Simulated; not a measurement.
Timings for C2H2N2Si: HF and r²SCAN

C2H2N2Si (SMILES N#CC=[Si]=N) has 7 atoms, and is taken here as neutral and with spin multiplicity 1. A run at the r²SCAN-D4/def2-SVP level (84 basis functions) took 1.1 s, on 2 threads of an Arm Neoverse V2. Every run below took under ten seconds.

Neighbour distances include: Si–N 1.60 Å, Si–C 1.77 Å, C–N 1.15 Å, C–C 1.40 Å. Single points, run with an electronic-structure code. Each run used 2 threads of an Arm Neoverse V2.

Method     Basis                    Energy (hartree)  HOMO–LUMO gap (eV)  Wall time  Notes
r²SCAN-D4  def2-SVP (84 functions)  −475.93097        2.96                1.1 s      no search from other starts
HF         STO-3G (31 functions)    −468.84075        –                   0.10 s

No cost ratio is given, since the runs differ in settings.

The r²SCAN-D4/def2-SVP run was launched with:
    dft run input.yaml --threads 2 --pin off --max-ram 5220MiB --events-out events.jsonl --progress --plain --runs-dir runs

Times are wall-clock times, each measured once on a host shared with other jobs, which makes it rough. The times of the program are those of a development build of December 2026. Unless noted, its times include a search for a lower state from other starts. The results hold for the settings shown, and need not be converged.
